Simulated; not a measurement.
# What PBE and r²SCAN cost for Ni3Ga

The system is a crystal of composition Ni3Ga. A run at the r²SCAN level (4 atoms, 16×16×16 k mesh) needed 16 min, on 1 thread of an Arm Neoverse V1.

Cell: 4 atoms, space group I4/mmm, edges of 4.286 Å, angles of 129.2°, 129.2° and 74.6°, 11.51 Å³ per atom. Single points with forces, stress, bands on a path, DOS, Bader charges and populations, run with an electronic-structure code. Settings: a 16×16×16 k mesh. Each run used 1 thread of an Arm Neoverse V1.

| Method | Basis | Gap (eV) | Pressure (GPa) | Net moment (μB) | Wall time | Notes |
| --- | --- | --- | --- | --- | --- | --- |
| LDA | PAW, 420 eV | none | −15.1 | – | 2.9 min | no spin polarisation |
| PBE | PAW, 420 eV | none | 0.0 | – | 2.8 min | no spin polarisation |
| r²SCAN | PAW, 500 eV | none | −6.9 | 0.84 | 16 min | spin-polarised; also fields on a grid |

No ratio to PBE is drawn for r²SCAN, since the runs differ in settings.

The r²SCAN run was launched with `dft run input.yaml --threads 1 --pin off --max-ram 2560MiB --backend cpu --events-out ev --progress --plain --runs-dir out`.

Each time is the wall time of a single run on a shared host, where other jobs can slow it. The times of the program are those of a development build of December 2026. With spin, its times can include a search for a lower state. Some runs may not have reached the lowest state. Results belong to these settings; their convergence is not shown here.
